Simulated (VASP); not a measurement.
# Pu at 3 levels of theory: results, times and hardware

The system is a crystal of composition Pu. A run at the HSE06 level (1 atom, 4×4×4 k mesh) needed 24 min in VASP, with 1 MPI rank on an AMD EPYC 7R13 (Zen 3).

Cell: 1 atom, space group Im-3m, edges of 3.151 Å, angles of 109.5°, 24.07 Å³ per atom. Single points, run with VASP 6.6.1.

| Method | Basis | k mesh | Gap (eV) | Pressure (GPa) | Net moment (μB) | Wall time | Hardware | Notes |
| --- | --- | --- | --- | --- | --- | --- | --- | --- |
| PBE | PAW (Pu), 500 eV | 14×14×14 | none | −25.0 | – | 25 s | 1 MPI rank, AMD EPYC 7R13 (Zen 3) | no spin polarisation; also fields on a grid |
| r²SCAN | PAW (Pu), 800 eV | 14×14×14 | none | 9.0 | 5.85 | 13 min | 1 MPI rank, Intel Xeon Platinum 8375C (Ice Lake) | spin-polarised; also populations |
| r²SCAN | PAW (Pu), 800 eV | 16×16×16 | none | 9.1 | 5.84 | 12 min | 1 MPI rank, Intel Xeon Platinum 8559C (Emerald Rapids) | spin-polarised; also populations |

No ratio to PBE is drawn for r²SCAN (14×14×14 mesh) or r²SCAN (16×16×16 mesh), since the runs differ in hardware and settings. The times of r²SCAN (14×14×14 mesh) and r²SCAN (16×16×16 mesh) include a first step with PBE, which took 3.2 min and 2.3 min.

Another cell: 1 atom, space group Im-3m, edges of 3.623 Å, angles of 109.5°, 36.62 Å³ per atom. Single point with populations, run with VASP 6.6.1. Settings: plane waves to 400 eV with PAW (Pu); a 4×4×4 k mesh; spin-polarised. HSE06 took 24 min with 1 MPI rank on an AMD EPYC 7R13 (Zen 3). Result: no gap, pressure −5.5 GPa, net moment 6.40 μB.

The time of HSE06 includes a first step with PBE, which took 10 s. A busy host probably lengthened the run of HSE06.

Each step of the HSE06 run was launched with `mpirun -np 1 vasp_std > vasp.out`.

Each time is the wall time of a single run on a host shared with other jobs, which makes it rough. The 4×4×4 mesh is coarse, and a denser one would cost more. Some runs may not have reached the lowest state. The results hold for the settings shown, and need not be converged.
